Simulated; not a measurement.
# Timings for InSiH6O2Cl: HF and r²SCAN

InSiH6O2Cl has 11 atoms, and is taken here as neutral and with spin multiplicity 1. A geometry optimisation at the r²SCAN-D4/def2-SVP level (120 basis functions) finished in 2.0 min, on 4 threads of an Arm Neoverse V2.

Neighbour distances at the start include: In–Si 2.53 Å, In–O 2.01 Å, Cl–H 1.34 Å, Si–H 1.49 to 1.50 Å. No bond of normal length joins InSiH5O2 and HCl, which come within 1.87 Å. Geometry optimisation, computed with an electronic-structure code. Settings: def2-SVP (120 functions); core potential. r²SCAN-D4 took 2.0 min on 4 threads of an Arm Neoverse V2. Result: energy −1093.56132 hartree, dipole 1.14 D.

Neighbour distances at the start include: In–Si 2.54 Å, In–O 1.99 Å, Cl–H 1.32 Å, Si–H 1.48 to 1.49 Å. No bond of normal length joins InSiH5O2 and HCl, which come within 2.11 Å. Geometry optimisation, run with an electronic-structure code. Settings: def2-SVP (120 functions); core potential. HF took 47 s on 2 threads of an Intel Xeon 6975P-C (Granite Rapids). Result: energy −1090.53683 hartree, dipole 1.80 D.

The r²SCAN-D4 run was launched with `dft run input.yaml --threads 4 --pin off --max-ram 5120MiB --backend cpu --events-out ev --progress --plain --runs-dir out`.

Each time is the wall time of a single run on a host shared with other jobs, which makes it rough. The program was a development build of December 2026, and later builds may differ in speed. Unless noted, its times include a search for a lower state from other starts. Results belong to these settings; their convergence is not shown here.
